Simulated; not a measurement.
# CH3AlSi at 6 levels of theory: results, times and hardware

CH3AlSi has 6 atoms, and is taken here as neutral and with spin multiplicity 1. A run at the CCSD(T)/def2-TZVPP level (157 basis functions) took 13 s, on 2 threads of an Arm Neoverse V1.

Neighbour distances include: Al–Si 2.31 Å, Si–C 1.82 Å, Al–C 2.08 Å, Al–H 1.59 Å. Single points, computed with an electronic-structure code. Settings: def2-TZVPP (157 functions). Hardware for each run: 2 threads of an Arm Neoverse V1.
- PBE-D4: 1.8 s; energy −571.44330 hartree
- r²SCAN-D4: 3.7 s; energy −571.69443 hartree
- B3LYP-D4: 2.3 s; energy −571.82467 hartree
- PBE0-D4: 2.4 s; energy −571.49091 hartree, HOMO–LUMO gap 4.60 eV
- ωB97M-V: 7.5 s; energy −571.71505 hartree
- CCSD(T) (11 frozen orbitals): 13 s; energy −570.79787 hartree, correlation energy −0.40959 hartree

On like hardware and at like settings, r²SCAN-D4 took about 2.1 times as long as PBE-D4, ωB97M-V about 4.3 times and CCSD(T) about 7.1 times.

The CCSD(T) run was launched with `dft run in.yaml --threads 2 --pin off --events-out ev --progress --plain --max-ram 4352MiB`.

Each time is the wall time of a single run on a host shared with other jobs, which makes it rough. The times of the program are those of a development build of December 2026. Unless noted, its times include a search for a lower state from other starts. The results hold for the settings shown, and need not be converged.
